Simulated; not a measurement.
# What PBE and r²SCAN cost for NbAs

The system is a crystal of composition NbAs. A run at the r²SCAN level (4 atoms, 12×12×6 k mesh) took 6.0 s, on 1 thread of an AMD EPYC 9R45 (Zen 5). Every run below took under a minute.

Starting cell: 4 atoms, space group P6_3/mmc, edges of 3.249, 3.249 and 6.588 Å, angles of 90°, 90° and 120°, 15.06 Å³ per atom. Relaxation of cell and atoms, run with an electronic-structure code. Settings: plane waves to 420 eV with PAW; a 6×6×4 k mesh; no spin polarisation. PBE took 15 s on 1 thread of an Arm Neoverse V2. Result: relaxed volume 17.68 Å³/atom, no gap.

Another cell: 4 atoms, space group P6_3/mmc, edges of 3.404, 3.404 and 7.046 Å, angles of 90°, 90° and 120°, 17.68 Å³ per atom. Single point with forces and stress, run with an electronic-structure code. Settings: plane waves to 500 eV with PAW; a 12×12×6 k mesh; no spin polarisation. r²SCAN took 6.0 s on 1 thread of an AMD EPYC 9R45 (Zen 5). Result: no gap, pressure −1.4 GPa.

The r²SCAN run was launched with `dft run input.yaml --threads 1 --pin off --max-ram 2560MiB --backend cpu --events-out ev --progress --plain --runs-dir out`.

Each time is the wall time of a single run on a shared host, where other jobs can slow it. The times of the program are those of a development build of December 2026. Results belong to these settings; their convergence is not shown here.
